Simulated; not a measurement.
# CH7AlCaGe: results and run times by method

CH7AlCaGe has 11 atoms, and is taken here as neutral and with spin multiplicity 1. A run at the r²SCAN-D4/def2-SVP level (123 basis functions) took 3.3 s, on 2 threads of an Arm Neoverse V2. Every run below took under ten seconds.

Neighbour distances include: Ca–Ge 2.72 Å, Al–Ge 2.40 Å, Ca–Al 3.14 Å, Al–C 1.99 Å. Single points, run with an electronic-structure code. Each run used 2 threads of an Arm Neoverse V2.
- r²SCAN-D4 (def2-SVP, 123 functions; no search from other starts): 3.3 s; energy −3038.73885 hartree
- HF (STO-3G, 52 functions): 0.28 s; energy −3002.07447 hartree

No ratio is drawn from the two times, since the runs differ in settings.

The r²SCAN-D4/def2-SVP run was launched with `dft run input.yaml --threads 2 --pin off --max-ram 4350MiB --events-out events.jsonl --progress --plain --runs-dir runs`.

Each time is the wall time of a single run on a shared host, where other jobs can slow it. The program was a development build of December 2026, and later builds may differ in speed. Unless noted, its times include a search for a lower state from other starts. The results hold for the settings shown, and need not be converged.
